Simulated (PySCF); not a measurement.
# What HF and ωB97X cost for C2O4Yb

C2O4Yb has 7 atoms, and is taken here as neutral and with spin multiplicity 1. A run at the ωB97X level (115 basis functions) needed 9.6 s in PySCF, on 2 threads of an Arm Neoverse V1, building on an earlier run.

Neighbour distances: Yb–O 2.15 Å, Yb–C 3.01 Å, C–O 1.20 to 1.32 Å, C–C 1.58 Å. Single points with forces, run with PySCF 2.14.0. Settings: Yb lcecp-0-SVP with ECP60, O def2-SVP, C def2-SVP (115 functions); density fitting; 14 f electrons in the core, outside the multiplicity; started from an earlier run. Each run used 2 threads of an Arm Neoverse V1.

| Method | Energy (hartree) | HOMO–LUMO gap (eV) | Dipole (D) | Wall time |
| --- | --- | --- | --- | --- |
| HF | −407.58299 | 8.63 | 16.85 | 3.8 s |
| ωB97X | −409.83953 | 7.16 | 15.46 | 9.6 s |

No cost ratio is given, because of a start from an earlier run.

The ωB97X run was launched with `OMP_NUM_THREADS=2 python run.py`.

Times are wall-clock times, each measured once on a host shared with other jobs, which makes it rough. Results belong to these settings; their convergence is not shown here.
